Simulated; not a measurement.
What PBEsol and r²SCAN cost for LiV4O10

The system is a periodic cell of composition LiV4O10. A relaxation of cell and atoms at the r²SCAN+rVV10 level (15 atoms, 8×4×6 k mesh) took 28 min, on 4 threads of an Intel Xeon 6975P-C (Granite Rapids).

Starting cell: 15 atoms, space group P1, edges of 3.589, 11.256 and 4.620 Å, angles of 90°, 12.44 Å³ per atom. Relaxations of cell and atoms, run with an electronic-structure code. Further output: populations and fields on a grid. Settings: an 8×4×6 k mesh; spin-polarised; symmetry off.

Method           Basis        Relaxed volume (Å³/atom)  Gap (eV)  Net moment (μB)  Wall time  Hardware                                              Notes
PBEsol-D3(BJ)+U  PAW, 420 eV  11.87                     1.19      1.00             37 min     4 threads, Intel Xeon Platinum 8259CL (Cascade Lake)  U = 4 eV on V
r²SCAN+rVV10     PAW, 500 eV  11.81                     none      1.00             28 min     4 threads, Intel Xeon 6975P-C (Granite Rapids)

No ratio is drawn from the two times, since the runs differ in hardware and settings.

The r²SCAN+rVV10 run was launched with:
    dft run input.yaml --threads 4 --pin off --max-ram 12288MiB --backend cpu --events-out ev --progress --plain --runs-dir out

Each time is the wall time of a single run on a shared host, where other jobs can slow it. The program was a development build of December 2026, and later builds may differ in speed. With spin, its times can include a search for a lower state. Gaps are read on the k mesh, which can miss the band edges. Some runs may not have reached the lowest state. Results belong to these settings; their convergence is not shown here.
